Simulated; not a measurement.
The cost of calculations on NbSe2

NbSe2 has 3 atoms, and is taken here as neutral and with spin multiplicity 4, which need not be its ground state. A run at the CCSD(T)/def2-TZVP level (136 basis functions) finished in 71 s, on 2 threads of an Arm Neoverse V2, building on an earlier run. Every run below took under five minutes.

Neighbour distances: Nb–Se 2.48 Å, Se–Se 2.33 Å. Single points, computed with an electronic-structure code. Settings: def2-TZVP (136 functions); unrestricted; no search from other starts; core potential; started from an earlier run. Hardware for each run: 2 threads of an Arm Neoverse V2.

Method     Energy (hartree)  Correlation energy (hartree)  Wall time  Notes
BLYP-D4    −4860.14156       –                             5.5 s
PBE-D4     −4859.39470       –                             4.5 s
r²SCAN-D4  −4860.09567       –                             14 s
HSE06-D4   −4859.51599       –                             7.5 s
PBE0-D4    −4859.50984       –                             8.0 s
ωB97M-V    −4859.71433       –                             38 s
RPA@PBE    −4857.27109       −1.24323                      6.5 s      18 frozen orbitals
CCSD(T)    −4856.96495       −0.86685                      71 s       18 frozen orbitals

No ratio to PBE-D4 is drawn for the higher levels, because of different settings or a start from an earlier run. ⟨S²⟩ of the unrestricted determinant reaches 3.92, against 3.75 for a pure spin state.

The CCSD(T) run was launched with:
    dft run in.yaml --threads 2 --pin off --events-out ev --progress --plain --max-ram 4352MiB

Times are wall-clock times, each measured once on a shared host, where other jobs can slow it. The times of the program are those of a development build of December 2026. The results hold for the settings shown, and need not be converged.
